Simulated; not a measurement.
# What PBE and r²SCAN cost for Ti6Ge

The system is a crystal of composition Ti6Ge. A run at the r²SCAN level (7 atoms, 8×8×6 k mesh) needed 7.6 min, on 1 thread of an Intel Xeon at 2.7 GHz.

Cell: 7 atoms, space group C2, edges of 5.318, 5.318 and 5.089 Å, angles of 96.6°, 96.6° and 56.2°, 16.94 Å³ per atom. Single points with forces, stress, bands on a path, DOS, Bader charges, populations and fields on a grid, run with an electronic-structure code. Settings: an 8×8×6 k mesh; no spin polarisation. Each one ran with 1 thread of an Intel Xeon at 2.7 GHz.
- PBE (plane waves to 420 eV with PAW): 4.9 min; no gap, pressure 0.0 GPa, largest force 0.003 eV/Å
- r²SCAN (plane waves to 500 eV with PAW): 7.6 min; no gap, pressure −1.3 GPa, largest force 0.070 eV/Å

No cost ratio is given, since the runs differ in settings.

The r²SCAN run was launched with `dft run input.yaml --threads 1 --pin off --max-ram 2560MiB --backend cpu --events-out ev --progress --plain --runs-dir out`.

Each time is the wall time of a single run on a shared host, where other jobs can slow it. The program was a development build of December 2026, and later builds may differ in speed. The results hold for the settings shown, and need not be converged.
